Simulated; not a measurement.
# CH3FGa2Si at 3 levels of theory: results, times and hardware

CH3FGa2Si has 8 atoms, and is taken here as neutral and with spin multiplicity 1. A run at the CCSD(T)/def2-SVP level (125 basis functions) finished in 25 s, on 2 threads of an Intel Xeon Platinum 8488C (Sapphire Rapids).

Neighbour distances include: Ga–F 2.02 Å, Ga–C 2.27 Å, Si–C 1.74 Å, Si–H 1.48 to 1.49 Å. Single points, computed with an electronic-structure code. Hardware for each run: 2 threads of an Intel Xeon Platinum 8488C (Sapphire Rapids).

| Method | Basis | Energy (hartree) | Correlation energy (hartree) | Wall time | Notes |
| --- | --- | --- | --- | --- | --- |
| MP2 | def2-TZVPP (242 functions) | −4275.50977 | −0.96054 | 14 s | 25 frozen orbitals |
| CCSD(T) | def2-SVP (125 functions) | −4274.64841 | −0.86639 | 25 s | 25 frozen orbitals |

No ratio is drawn from the two times, since the runs differ in settings.

Another geometry was used too. Neighbour distances include: Ga–F 2.18 to 2.19 Å, Ga–C 2.39 to 2.40 Å, Si–C 1.77 Å, Si–H 1.47 to 1.48 Å. Single point, computed with an electronic-structure code. Settings: def2-SVP (125 functions); no search from other starts. r²SCAN-D4 took 1.9 s on 2 threads of an Intel Xeon Platinum 8488C (Sapphire Rapids). Result: energy −4278.14846 hartree, HOMO–LUMO gap 2.60 eV.

The CCSD(T)/def2-SVP run was launched with `dft run input.yaml --threads 2 --pin off --max-ram 4350MiB --events-out events.jsonl --progress --plain --runs-dir runs`.

Each time is the wall time of a single run on a host shared with other jobs, which makes it rough. The program was a development build of December 2026, and later builds may differ in speed. Unless noted, its times include a search for a lower state from other starts. The results hold for the settings shown, and need not be converged.
